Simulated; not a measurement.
Timings for CH6AlFMgSi: HF and r²SCAN

CH6AlFMgSi has 11 atoms, and is taken here as neutral and with spin multiplicity 1. A run at the r²SCAN-D4/def2-SVP level (112 basis functions) needed 2.5 s, on 2 threads of an Arm Neoverse V2. Every run below took under ten seconds.

Neighbour distances include: Al–Si 2.46 Å, Mg–Si 2.54 Å, Mg–Al 3.12 Å, Al–F 1.75 Å. Single points, run with an electronic-structure code. Each run used 2 threads of an Arm Neoverse V2.

Method     Basis                     Energy (hartree)  Wall time  Notes
r²SCAN-D4  def2-SVP (112 functions)  −873.06315        2.5 s      no search from other starts
HF         STO-3G (43 functions)     −860.62242        0.18 s

No ratio is drawn from the two times, since the runs differ in settings.

The r²SCAN-D4/def2-SVP run was launched with:
    dft run input.yaml --threads 2 --pin off --max-ram 4350MiB --events-out events.jsonl --progress --plain --runs-dir runs

Times are wall-clock times, each measured once on a shared host, where other jobs can slow it. The program was a development build of December 2026, and later builds may differ in speed. Unless noted, its times include a search for a lower state from other starts. The results hold for the settings shown, and need not be converged.
